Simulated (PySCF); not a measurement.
# The cost of calculations on C4H13AsSi

C4H13AsSi (SMILES CC(C)(C)[SiH2][AsH2]) has 19 atoms, and is taken here as neutral and with spin multiplicity 1. An NMR calculation at the B3LYP/pcSseg-1 level (198 basis functions) finished in 35 s in PySCF, on 1 thread of an Arm Neoverse V1. Every run below took under a minute.

Neighbour distances include: Si–As 2.33 Å, Si–C 1.92 Å, C–C 1.53 Å, As–H 1.49 to 1.50 Å. NMR calculations, run with PySCF 2.14.0 (with in-house routines). Settings: pcSseg-1 (198 functions); density fitting. Each one ran with 1 thread of an Arm Neoverse V1.

| Method | Mean C shielding (ppm) | Mean H shielding (ppm) | HOMO–LUMO gap (eV) | Wall time | Notes |
| --- | --- | --- | --- | --- | --- |
| B97-D | 153.0 | 30.13 | 5.91 | 45 s |  |
| B3LYP | 153.5 | 30.15 | 7.39 | 35 s | continuum solvent, cyclohexane |
| CAM-B3LYP | 157.7 | 30.13 | 10.07 | 57 s | also fields on a grid |
| PBE0 | 159.3 | 30.02 | 7.77 | 33 s | also field gradients |

No ratio to B97-D is drawn for B3LYP, CAM-B3LYP or PBE0, since the runs differ in settings.

Each time is the wall time of a single run on a shared host, where other jobs can slow it. The results hold for the settings shown, and need not be converged.
